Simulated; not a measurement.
# The cost of calculations on C2HFO

C2HFO has 5 atoms, and is taken here as neutral and with spin multiplicity 1. A run at the CCSD(T)/def2-TZVPP level (138 basis functions) took 19 s, on 2 threads of an Arm Neoverse V1. Every run below took under a minute.

Neighbour distances: C–F 1.32 Å, C–O 1.21 Å, C–C 1.40 Å, C–H 1.10 Å. Single points, computed with an electronic-structure code. Each run used 2 threads of an Arm Neoverse V1.

| Method | Basis | Energy (hartree) | Correlation energy (hartree) | HOMO–LUMO gap (eV) | Dipole (D) | Wall time | Notes |
| --- | --- | --- | --- | --- | --- | --- | --- |
| BLYP-D4 | def2-TZVPP (138 functions) | −251.82092 | – | 1.67 | – | 1.1 s |  |
| revPBE-D4 | def2-TZVPP (138 functions) | −251.78510 | – | 1.65 | – | 1.0 s |  |
| B97M-V | def2-TZVPP (138 functions) | −251.79216 | – | 2.49 | – | 4.1 s |  |
| r²SCAN-D4 | def2-TZVPP (138 functions) | −251.72381 | – | 2.17 | 1.99 | 2.5 s | also forces |
| HSE06-D4 | def2-TZVPP (138 functions) | −251.56352 | – | 3.33 | – | 1.4 s |  |
| PBE0-D4 | def2-TZVPP (138 functions) | −251.57467 | – | 4.14 | – | 1.3 s |  |
| ωB97X-V | def2-TZVPP (138 functions) | −251.75626 | – | 9.06 | – | 3.9 s |  |
| B2PLYP | def2-TZVPP (138 functions) | −251.67762 | – | – | – | 2.1 s | 4 frozen orbitals |
| MP2 | def2-QZVPP (258 functions) | −251.41896 | −0.82079 | – | – | 8.0 s | 4 frozen orbitals |
| RPA@PBE | def2-TZVPP (138 functions) | −251.72096 | −1.20277 | – | – | 3.6 s | 4 frozen orbitals |
| CCSD(T) | def2-TZVPP (138 functions) | −251.39525 | −0.80812 | – | – | 19 s | 4 frozen orbitals |

With matching settings and hardware, B2PLYP/def2-TZVPP took about 2.0 times as long as BLYP-D4/def2-TZVPP, RPA@PBE/def2-TZVPP about 3.2 times and CCSD(T)/def2-TZVPP about 17 times. No ratio to BLYP-D4/def2-TZVPP is drawn for r²SCAN-D4/def2-TZVPP or MP2/def2-QZVPP, since the runs differ in settings.

The CCSD(T)/def2-TZVPP run was launched with `dft run in.yaml --threads 2 --pin off --events-out ev --progress --plain --max-ram 4352MiB`.

Each time is the wall time of a single run on a shared host, where other jobs can slow it. The program was a development build of December 2026, and later builds may differ in speed. Unless noted, its times include a search for a lower state from other starts. The results hold for the settings shown, and need not be converged.
